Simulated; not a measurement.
# Timings for GaH3O: PBE, CCSDT(Q) and more

GaH3O has 5 atoms, and is taken here with a charge of +1 and with spin multiplicity 2. A run at the CCSDT(Q)/cc-pVTZ level (115 basis functions) needed 40 s, on one NVIDIA H100 GPU and 2 threads of an AMD EPYC 7R13 (Zen 3). Every run below took under a minute.

Neighbour distances: Ga–O 1.79 Å, Ga–H 1.56 to 1.57 Å, O–H 0.96 Å. Single points, run with an electronic-structure code. Settings: cc-pVTZ (115 functions); unrestricted.

| Method | Energy (hartree) | Correlation energy (hartree) | Wall time | Hardware | Notes |
| --- | --- | --- | --- | --- | --- |
| LDA | −1997.96889 | – | 11 s | 1 × NVIDIA H100 + 2 threads, AMD EPYC 7R13 (Zen 3) |  |
| PBE | −2001.18940 | – | 13 s | 1 × NVIDIA H100 + 2 threads, AMD EPYC 7R13 (Zen 3) |  |
| r²SCAN | −2001.51386 | – | 7.0 s | 1 × NVIDIA H100 + 2 threads, AMD EPYC 7R13 (Zen 3) |  |
| HF | −1999.57933 | – | 13 s | 1 thread, AMD EPYC 7R13 (Zen 3) |  |
| B3LYP | −2001.61211 | – | 9.0 s | 1 × NVIDIA H100 + 2 threads, AMD EPYC 7R13 (Zen 3) |  |
| PBE0 | −2001.21898 | – | 9.0 s | 1 × NVIDIA H100 + 2 threads, AMD EPYC 7R13 (Zen 3) |  |
| ωB97M-V | −2001.41264 | – | 11 s | 1 × NVIDIA H100 + 2 threads, AMD EPYC 7R13 (Zen 3) |  |
| B2PLYP | −2001.07011 | – | 11 s | 1 × NVIDIA H100 + 2 threads, AMD EPYC 7R13 (Zen 3) | 15 frozen orbitals |
| RPA@PBE | −2000.05173 | −0.55628 | 12 s | 1 × NVIDIA H100 + 2 threads, AMD EPYC 7R13 (Zen 3) | 15 frozen orbitals |
| CCSD(T) | −1999.88600 | −0.34366 | 26 s | 1 × NVIDIA H100 + 2 threads, AMD EPYC 7R13 (Zen 3) | 15 frozen orbitals |
| CCSDT(Q) | −1999.88847 | −0.34612 | 40 s | 1 × NVIDIA H100 + 2 threads, AMD EPYC 7R13 (Zen 3) | 15 frozen orbitals |

No ratio to PBE is drawn for the higher levels, because of searches for a lower state. Some correlated runs don't start from the lowest Hartree–Fock determinant. CCSDT(Q) lies 2.47 millihartree below CCSD(T). The T1 diagnostic reaches 0.089, so coupled cluster is less dependable here than usual.

The CCSDT(Q) run was launched with `dft run in.yaml --threads 2 --pin off --events-out ev --progress --plain --max-ram 24576MiB --backend cuda --devices 0, --max-vram 18GiB`.

Each time is the wall time of a single run on a shared host, where other jobs can slow it. Other jobs may have used the GPU too. The program was a development build of December 2026, and later builds may differ in speed. Unless noted, its times include a search for a lower state from other starts. Results belong to these settings; their convergence is not shown here.
